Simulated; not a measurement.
# CuIn63P64: results and run times by method

The system is a supercell of composition CuIn63P64. A run at the HSE06 level (128 atoms, 1×1×1 shifted k mesh) finished in 4.1 min, on one NVIDIA GB200 GPU and 8 threads of an Arm Neoverse V2. Every run below took under five minutes.

Cell: 128 atoms, edges of 16.626 Å, angles of 60°, 25.39 Å³ per atom. Single point with forces, populations and analysis of states, run with an electronic-structure code. Settings: plane waves to 420 eV with PAW; a 1×1×1 shifted k mesh; no spin polarisation; symmetry off. HSE06 took 4.1 min on one NVIDIA GB200 GPU and 8 threads of an Arm Neoverse V2. Result: largest force 0.359 eV/Å.

At one k point in this cell, the results of HSE06 may be off.

Starting cell: 128 atoms, edges of 16.626 Å, angles of 60°, 25.39 Å³ per atom. Its atoms' positions may differ from those above. Relaxation of the atoms, run with an electronic-structure code. Further output: populations. Settings: plane waves to 420 eV with PAW; a 1×1×1 shifted k mesh; no spin polarisation; symmetry off. PBEsol took 15 s on one NVIDIA GB200 GPU and 8 threads of an Arm Neoverse V2. Result: no gap.

The HSE06 run was launched with `dft run in.yaml --threads 8 --pin off --max-ram 118750MiB --runs-dir r --events-out ev --progress --plain --backend cuda --devices 0, --max-vram 170GiB`.

Each time is the wall time of a single run on a shared host, where other jobs can slow it. Other jobs may have used the GPU too. The times of the program are those of a development build of December 2026. The 1×1×1 mesh is coarse, and a denser one would cost more. Results belong to these settings; their convergence is not shown here.
